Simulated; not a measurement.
# The cost of calculations on La2Y4O9

The system is a crystal of composition La2Y4O9. A run at the HSE06 level (15 atoms, 4×4×2 k mesh) finished in 3.8 min, on one NVIDIA H100 GPU and 2 threads of an AMD EPYC 7R13 (Zen 3). Every run below took under five minutes.

Cell: 15 atoms, space group C2/m, edges of 7.386, 7.386 and 8.880 Å, angles of 100.7°, 100.7° and 27.9°, 14.85 Å³ per atom. Single points with forces, stress and bands on a path, computed with an electronic-structure code. Settings: no spin polarisation. Hardware for each run: one NVIDIA H100 GPU and 2 threads of an AMD EPYC 7R13 (Zen 3).

| Method | Basis | k mesh | Gap (eV) | Pressure (GPa) | Largest force (eV/Å) | Wall time |
| --- | --- | --- | --- | --- | --- | --- |
| PBE | PAW, 420 eV | 8×8×4 | 3.79 | 1.9 | 0.073 | 26 s |
| r²SCAN | PAW, 500 eV | 8×8×4 | 4.26 | 0.0 | 0.005 | 79 s |
| HSE06 | PAW, 420 eV | 4×4×2 | 5.27 | −1.1 | 0.089 | 3.8 min |
| PBE0 | PAW, 420 eV | 4×4×2 | 6.03 | −1.0 | 0.082 | 4.5 min |

No ratio to PBE is drawn for r²SCAN, HSE06 or PBE0, since the runs differ in settings.

Starting cell: 15 atoms, space group C2/m, edges of 7.432, 7.432 and 8.919 Å, angles of 100.9°, 100.9° and 27.9°, 15.06 Å³ per atom. Relaxation of cell and atoms, computed with an electronic-structure code. Settings: plane waves to 500 eV with PAW; a 6×6×4 k mesh; no spin polarisation. r²SCAN took 85 s on one NVIDIA H100 GPU and 2 threads of an AMD EPYC 7R13 (Zen 3). Result: relaxed volume 14.85 Å³/atom, gap 4.26 eV.

Each time is the wall time of a single run on a shared host, where other jobs can slow it. Other jobs may have used the GPU too. The program was a development build of December 2026, and later builds may differ in speed. Gaps are read on the k mesh, which can miss the band edges. Results belong to these settings; their convergence is not shown here.
